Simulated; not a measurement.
# How long does CCSD(T) take for BSiNH8?

BSiNH8 has 11 atoms, and is taken here as neutral and with spin multiplicity 1. A run at the CCSD(T)/def2-TZVPP level (216 basis functions) took 71 s, on 2 threads of an Intel Xeon Platinum 8259CL (Cascade Lake). Every run below took under five minutes.

Neighbour distances include: B–Si 2.02 Å, B–N 1.63 Å, Si–H 1.49 to 1.50 Å, N–H 1.02 Å. Single points, run with an electronic-structure code. Each run used 2 threads of an Intel Xeon Platinum 8259CL (Cascade Lake).

| Method | Basis | Energy (hartree) | Correlation energy (hartree) | HOMO–LUMO gap (eV) | Wall time | Notes |
| --- | --- | --- | --- | --- | --- | --- |
| LDA | def2-TZVPP (216 functions) | −371.97704 | – | – | 2.6 s |  |
| PBE-D4 | def2-TZVPP (216 functions) | −373.67508 | – | – | 3.4 s |  |
| B97M-V | def2-TZVPP (216 functions) | −373.87419 | – | – | 13 s |  |
| r²SCAN-D4 | def2-TZVPP (216 functions) | −373.86664 | – | – | 6.0 s |  |
| HF | STO-3G (27 functions) | −368.36466 | – | – | 0.30 s |  |
| B3LYP-D4 | def2-TZVPP (216 functions) | −373.99361 | – | – | 5.5 s |  |
| PBE0-D4 | def2-TZVPP (216 functions) | −373.72271 | – | 6.55 | 5.5 s |  |
| ωB97M-V | def2-TZVPP (216 functions) | −373.86228 | – | – | 15 s |  |
| B2PLYP | def2-TZVPP (216 functions) | −373.74324 | – | – | 11 s | 7 frozen orbitals |
| MP2 | def2-QZVPP (424 functions) | −373.29449 | −0.52302 | – | 37 s | 7 frozen orbitals |
| RPA@PBE | def2-TZVPP (216 functions) | −373.61512 | −0.89301 | – | 8.5 s | 7 frozen orbitals |
| CCSD(T) | def2-TZVPP (216 functions) | −373.31769 | −0.55941 | – | 71 s | 7 frozen orbitals |

With matching settings and hardware, B2PLYP/def2-TZVPP took about 3.2 times as long as PBE-D4/def2-TZVPP, RPA@PBE/def2-TZVPP about 2.5 times and CCSD(T)/def2-TZVPP about 21 times. No ratio to PBE-D4/def2-TZVPP is drawn for MP2/def2-QZVPP, since the runs differ in settings.

The CCSD(T)/def2-TZVPP run was launched with `dft run in.yaml --threads 2 --pin off --events-out ev --progress --plain --max-ram 4352MiB`.

Each time is the wall time of a single run on a shared host, where other jobs can slow it. The program was a development build of December 2026, and later builds may differ in speed. Unless noted, its times include a search for a lower state from other starts. The results hold for the settings shown, and need not be converged.
